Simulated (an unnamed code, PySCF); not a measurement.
Si2H6O2: results and run times by method

Si2H6O2 has 10 atoms, and is taken here as neutral and with spin multiplicity 1. A run at the CCSD(T)/def2-TZVPP level (230 basis functions) needed 71 s in the unnamed code, on 4 threads of an Intel Xeon at 2.5 GHz.

Neighbour distances: Si–O 1.63 to 1.64 Å, Si–H 1.48 to 1.49 Å, O–H 0.96 Å. The geometry need not be a minimum. Single points, computed with the unnamed code. Each run used 4 threads of an Intel Xeon at 2.5 GHz.

Method     Basis                       Energy (hartree)  Correlation energy (hartree)  HOMO–LUMO gap (eV)  Wall time  Notes
LDA        def2-TZVPP (230 functions)  −729.81558        –                             –                   1.6 s
PBE-D4     def2-TZVPP (230 functions)  −732.79015        –                             –                   2.6 s
B97M-V     def2-TZVPP (230 functions)  −733.06709        –                             –                   7.5 s
r²SCAN-D4  def2-TZVPP (230 functions)  −733.13535        –                             –                   4.1 s
B3LYP-D4   def2-TZVPP (230 functions)  −733.32406        –                             –                   4.0 s
PBE0-D4    def2-TZVPP (230 functions)  −732.85427        –                             8.84                4.0 s
ωB97M-V    def2-TZVPP (230 functions)  −733.16613        –                             –                   7.5 s
B2PLYP     def2-TZVPP (230 functions)  −732.92665        –                             –                   6.5 s      12 frozen orbitals
MP2        def2-QZVPP (434 functions)  −732.13850        −0.78260                      –                   26 s       12 frozen orbitals
RPA@PBE    def2-TZVPP (230 functions)  −732.48267        −1.21277                      –                   6.0 s      12 frozen orbitals
CCSD(T)    def2-TZVPP (230 functions)  −732.11656        −0.78769                      –                   71 s       12 frozen orbitals

On like hardware and at like settings, B2PLYP/def2-TZVPP took about 2.5 times as long as PBE-D4/def2-TZVPP, RPA@PBE/def2-TZVPP about 2.3 times and CCSD(T)/def2-TZVPP about 27 times. No ratio to PBE-D4/def2-TZVPP is drawn for MP2/def2-QZVPP, since the runs differ in settings.

Another geometry was used too. Neighbour distances: Si–O 1.65 Å, Si–H 1.48 to 1.49 Å, O–H 0.96 Å. NMR calculations, run with PySCF 2.14.0 (with in-house routines). Settings: pcSseg-2 (242 functions); density fitting. Each run used 1 thread of an Arm Neoverse V2.

Method  Mean H shielding (ppm)  HOMO–LUMO gap (eV)
PBE     26.45                   6.29
PBE0    26.70                   8.55

The CCSD(T)/def2-TZVPP run was launched with:
    dft run in.yaml --threads 4 --pin off --events-out ev --progress --plain --max-ram 9574MiB

Times are wall-clock times, each measured once on a host shared with other jobs, which makes it rough. The unnamed code was a development build of December 2026, and later builds may differ in speed. Unless noted, its times include a search for a lower state from other starts. Results belong to these settings; their convergence is not shown here.
